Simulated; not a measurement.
# How long does CCSD(T) take for C6H6ClF?

C6H6ClF (SMILES FC1C=CCC=C1Cl) has 14 atoms, and is taken here as neutral and with spin multiplicity 1. A run at the CCSD(T)/def2-SVP level (146 basis functions) finished in 28 s, on 4 threads of an Arm Neoverse V2. Every run below took under a minute.

Neighbour distances: C–Cl 1.75 Å, C–F 1.41 Å, C–C 1.35 to 1.51 Å, C–H 1.10 to 1.12 Å. Single points, computed with an electronic-structure code. Each run used 4 threads of an Arm Neoverse V2.
- MP2 (def2-TZVPP, 343 functions; 12 frozen orbitals): 9.3 s; energy −791.13314 hartree, correlation energy −1.39462 hartree
- CCSD(T) (def2-SVP, 146 functions; 12 frozen orbitals): 28 s; energy −790.41055 hartree, correlation energy −1.20912 hartree

No ratio is drawn from the two times, since the runs differ in settings.

Another geometry was used too. Neighbour distances: C–Cl 1.73 Å, C–F 1.40 Å, C–C 1.32 to 1.50 Å, C–H 1.08 to 1.10 Å. Single point, computed with an electronic-structure code. Settings: def2-SVP (146 functions); no search from other starts. r²SCAN-D4 took 1.9 s on 4 threads of an Arm Neoverse V2. Result: energy −791.65339 hartree.

The CCSD(T)/def2-SVP run was launched with `dft run input.yaml --threads 4 --pin off --max-ram 7830MiB --events-out events.jsonl --progress --plain --runs-dir runs`.

Times are wall-clock times, each measured once on a host shared with other jobs, which makes it rough. The program was a development build of December 2026, and later builds may differ in speed. Unless noted, its times include a search for a lower state from other starts. The results hold for the settings shown, and need not be converged.
